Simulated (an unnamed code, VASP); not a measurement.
# How long does r²SCAN take for K5CuCO5?

The system is a periodic cell of composition K5CuCO5. A run at the r²SCAN level (24 atoms, 3×3×3 k mesh) needed 1.7 min in the unnamed code, on 1 thread of an Intel Xeon 6975P-C (Granite Rapids).

Cell: 24 atoms, space group Aem2, edges of 8.865, 7.635 and 7.635 Å, angles of 91.5°, 90° and 90°, 21.53 Å³ per atom. Single points with forces, stress, populations and field gradients, run with the unnamed code. Settings: a 3×3×3 k mesh; no spin polarisation. Each one ran with 1 thread of an Intel Xeon 6975P-C (Granite Rapids).
- PBE (plane waves to 420 eV with PAW): 46 s; gap 1.09 eV, pressure −0.3 GPa, largest force 0.287 eV/Å
- r²SCAN (plane waves to 500 eV with PAW; also fields on a grid): 1.7 min; gap 1.38 eV, pressure −2.1 GPa, largest force 0.794 eV/Å

No ratio is drawn from the two times, since the runs differ in settings.

The cell is the same as above. Single point with forces, stress and field gradients, run with VASP 6.6.1. Settings: plane waves to 580 eV with PAW (C, Cu, K_sv, O); a 3×3×3 k mesh; no spin polarisation. r²SCAN result: gap 1.37 eV, pressure −1.8 GPa, largest force 0.468 eV/Å.

The r²SCAN (unnamed code) run was launched with `dft run input.yaml --threads 1 --pin off --max-ram 2560MiB --backend cpu --events-out ev --progress --plain --runs-dir out`.

Each time is the wall time of a single run on a host shared with other jobs, which makes it rough. The times of the unnamed code are those of a development build of December 2026. Gaps are read on the k mesh, which can miss the band edges. The results hold for the settings shown, and need not be converged.
